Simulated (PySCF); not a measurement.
# How long does B3LYP take for C2H7FSi2?

C2H7FSi2 (SMILES FC1[SiH2]C[SiH2]1) has 12 atoms, and is taken here as neutral and with spin multiplicity 1. A run at the B3LYP/def2-SVP level (113 basis functions) took 3.6 s in PySCF, on 1 thread of an Arm Neoverse V2.

Neighbour distances: Si–C 1.92 to 1.94 Å, C–F 1.40 Å, Si–H 1.46 Å, C–H 1.09 Å. Single point, run with PySCF 2.14.0 (with in-house routines). Settings: def2-SVP (113 functions); density fitting; continuum solvent, water. B3LYP took 3.6 s on 1 thread of an Arm Neoverse V2. Result: energy −758.94227 hartree, HOMO–LUMO gap 7.01 eV, dipole 2.45 D.

The geometry is the same as above. NMR calculation with field gradients, run with PySCF 2.14.0 (with in-house routines). Settings: pcSseg-1 (134 functions); density fitting; continuum solvent, water. KT3 took 8.5 s on 1 thread of an Arm Neoverse V2. Result: mean C shielding 144.3 ppm, mean H shielding 27.86 ppm, HOMO–LUMO gap 5.23 eV.

Each time is the wall time of a single run on a shared host, where other jobs can slow it. Results belong to these settings; their convergence is not shown here.
